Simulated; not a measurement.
# AlNHS: results and run times by method

AlNHS has 4 atoms, and is taken here as neutral and with spin multiplicity 4, which need not be its ground state. A run at the CCSDT(Q)/cc-pVDZ level (55 basis functions) needed 3.5 min, on 1 thread of an Arm Neoverse N1. Every run below took under five minutes.

Neighbour distances: Al–S 2.12 Å, Al–N 1.85 Å, N–H 1.02 Å. Single points, computed with an electronic-structure code. Hardware for each run: 1 thread of an Arm Neoverse N1.

| Method | Basis | Energy (hartree) | Correlation energy (hartree) | Dipole (D) | Wall time | Notes |
| --- | --- | --- | --- | --- | --- | --- |
| PBE | cc-pVDZ (55 functions) | −695.52467 | – | – | 13 s | unrestricted |
| revPBE | cc-pVDZ (55 functions) | −695.75793 | – | – | 13 s | unrestricted |
| r²SCAN | cc-pVDZ (55 functions) | −695.81598 | – | 1.68 | 22 s | unrestricted; also forces |
| HF | cc-pVDZ (55 functions) | −694.43805 | – | – | 6.5 s | unrestricted |
| B3LYP | cc-pVDZ (55 functions) | −695.92493 | – | – | 6.5 s | unrestricted |
| BHLYP | cc-pVDZ (55 functions) | −695.85629 | – | – | 6.0 s | unrestricted |
| ωB97M-V | cc-pVDZ (55 functions) | −695.82277 | – | 1.63 | 32 s | unrestricted; also forces |
| B2PLYP | cc-pVDZ (55 functions) | −695.57258 | – | – | 16 s | 11 frozen orbitals; unrestricted |
| MP2 | 6-31G* (55 functions) | −694.66672 | −0.27612 | – | 14 s | 11 frozen orbitals; restricted open-shell |
| RPA@PBE | cc-pVDZ (55 functions) | −694.93517 | −0.56386 | – | 19 s | 11 frozen orbitals; unrestricted |
| BCCD(T) | cc-pVDZ (55 functions) | −694.77308 | −0.34482 | – | 37 s | 11 frozen orbitals; restricted open-shell |
| CCSDT(Q) | cc-pVDZ (55 functions) | −694.77971 | −0.34165 | – | 3.5 min | 11 frozen orbitals; unrestricted |

No ratio to PBE/cc-pVDZ is drawn for the higher levels, because of different settings or searches for a lower state. The T1 diagnostic reaches 0.098, so coupled cluster is less dependable here than usual.

The CCSDT(Q)/cc-pVDZ run was launched with `dft run in.yaml --threads 1 --pin off --events-out ev --progress --plain --max-ram 2393MiB`.

Times are wall-clock times, each measured once on a shared host, where other jobs can slow it. The program was a development build of December 2026, and later builds may differ in speed. Unless noted, its times include a search for a lower state from other starts. Results belong to these settings; their convergence is not shown here.
